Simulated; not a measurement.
# W23Se47Br at 3 levels of theory: results, times and hardware

The system is a supercell of composition W23Se47Br with a charge of −3 per cell. A run at the HSE06 level (71 atoms, 1×1×1 shifted k mesh) took 2.0 min, on one NVIDIA H100 GPU and 4 threads of an AMD EPYC 7R13 (Zen 3), building on an earlier run. Every run below took under five minutes.

Cell: 71 atoms, edges of 11.258, 11.258 and 12.826 Å, angles of 90°, 90° and 120°, 19.83 Å³ per atom. Single points with forces, computed with an electronic-structure code. Settings: spin-polarised; total moment held. Each one ran with one NVIDIA H100 GPU and 4 threads of an AMD EPYC 7R13 (Zen 3).
- PBE (plane waves to 420 eV with PAW (an earlier set); 2×2×2 shifted mesh; started from an earlier run; also populations, field gradients and analysis of states): 41 s; gap 0.05 eV, largest force 0.156 eV/Å, net moment 2.00 μB
- r²SCAN (plane waves to 500 eV with PAW (an earlier set); 2×2×2 shifted mesh): 37 s; gap 0.15 eV, largest force 0.390 eV/Å, net moment 2.00 μB
- HSE06 (plane waves to 420 eV with PAW (an earlier set); 1×1×1 shifted mesh; started from an earlier run; also populations, field gradients and analysis of states): 2.0 min; largest force 0.585 eV/Å

No ratio to PBE is drawn for r²SCAN or HSE06, since the runs differ in settings. At one k point in this cell, the results of HSE06 may be off.

Each time is the wall time of a single run on a host shared with other jobs, which makes it rough. Other jobs may have used the GPU too. The program was a development build of December 2026, and later builds may differ in speed. With spin, its times can include a search for a lower state. Gaps lie between the cell's highest filled and lowest empty level on the k mesh. Results belong to these settings; their convergence is not shown here.
